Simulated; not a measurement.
# CH7BInN at 3 levels of theory: results, times and hardware

CH7BInN has 11 atoms, and is taken here as neutral and with spin multiplicity 1. A run at the CCSD(T)/def2-SVP level (103 basis functions) took 8.1 s, on 2 threads of an Arm Neoverse V2.

Neighbour distances include: In–N 2.36 Å, In–B 2.71 Å, B–N 1.58 Å, B–C 1.62 Å. Single points, run with an electronic-structure code. Settings: core potential. Each one ran with 2 threads of an Arm Neoverse V2.

| Method | Basis | Energy (hartree) | Correlation energy (hartree) | HOMO–LUMO gap (eV) | Dipole (D) | Wall time | Notes |
| --- | --- | --- | --- | --- | --- | --- | --- |
| PBE0 | def2-TZVPD (230 functions) | −312.00327 | – | 5.32 | 3.31 | 7.5 s | also forces |
| MP2 | def2-TZVPP (241 functions) | −311.18565 | −0.80904 | – | – | 4.8 s | 7 frozen orbitals |
| CCSD(T) | def2-SVP (103 functions) | −310.81336 | −0.57607 | – | – | 8.1 s | 7 frozen orbitals |

No ratio to PBE0/def2-TZVPD is drawn for MP2/def2-TZVPP or CCSD(T)/def2-SVP, since the runs differ in settings.

The CCSD(T)/def2-SVP run was launched with `dft run input.yaml --threads 2 --pin off --max-ram 4350MiB --events-out events.jsonl --progress --plain --runs-dir runs`.

Times are wall-clock times, each measured once on a shared host, where other jobs can slow it. The program was a development build of December 2026, and later builds may differ in speed. Unless noted, its times include a search for a lower state from other starts. The results hold for the settings shown, and need not be converged.
